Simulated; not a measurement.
# Timings for Zr4Si3: PBE and r²SCAN

The system is a crystal of composition Zr4Si3. A run at the r²SCAN level (7 atoms, 8×8×6 k mesh) needed 61 s, on 1 thread of an Intel Xeon Platinum 8488C (Sapphire Rapids). Every run below took under five minutes.

Cell: 7 atoms, space group C2/m, edges of 6.773, 6.773 and 6.603 Å, angles of 118°, 118° and 33.1°, 20.63 Å³ per atom. Single points with forces and stress, run with an electronic-structure code. Settings: an 8×8×6 k mesh; no spin polarisation. Each run used 1 thread of an Intel Xeon Platinum 8488C (Sapphire Rapids).
- PBE (plane waves to 420 eV with PAW; also bands on a path, DOS, Bader charges, populations and fields on a grid): 2.7 min; no gap, pressure 0.0 GPa, largest force 0.005 eV/Å
- r²SCAN (plane waves to 500 eV with PAW): 61 s; no gap, pressure −0.1 GPa, largest force 0.074 eV/Å

No cost ratio is given, since the runs differ in settings.

The r²SCAN run was launched with `dft run input.yaml --threads 1 --pin off --max-ram 2560MiB --backend cpu --events-out ev --progress --plain --runs-dir out`.

Each time is the wall time of a single run on a shared host, where other jobs can slow it. The times of the program are those of a development build of December 2026. Results belong to these settings; their convergence is not shown here.
